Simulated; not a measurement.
# Timings for C3HAlNa: HF and r²SCAN

C3HAlNa (SMILES [Na][Al]1[C]C=[C]1) has 6 atoms, and is taken here as neutral and with spin multiplicity 2. A run at the r²SCAN-D4/def2-SVP level (80 basis functions) took 3.6 s, on 1 thread of an Intel Xeon 6975P-C (Granite Rapids). Every run below took under ten seconds.

Neighbour distances: Na–Al 2.73 Å, Al–C 1.95 Å, C–C 1.37 Å, C–H 1.08 Å. Single points, run with an electronic-structure code. Settings: unrestricted. Each run used 1 thread of an Intel Xeon 6975P-C (Granite Rapids).
- r²SCAN-D4 (def2-SVP, 80 functions; no search from other starts): 3.6 s; energy −519.09795 hartree
- HF (STO-3G, 34 functions): 0.48 s; energy −511.37775 hartree

No cost ratio is given, since the runs differ in settings. ⟨S²⟩ of the unrestricted determinant reaches 1.46, against 0.75 for a pure spin state.

The r²SCAN-D4/def2-SVP run was launched with `dft run input.yaml --threads 1 --pin off --max-ram 2610MiB --events-out events.jsonl --progress --plain --runs-dir runs`.

Times are wall-clock times, each measured once on a host shared with other jobs, which makes it rough. The times of the program are those of a development build of December 2026. Unless noted, its times include a search for a lower state from other starts. Results belong to these settings; their convergence is not shown here.
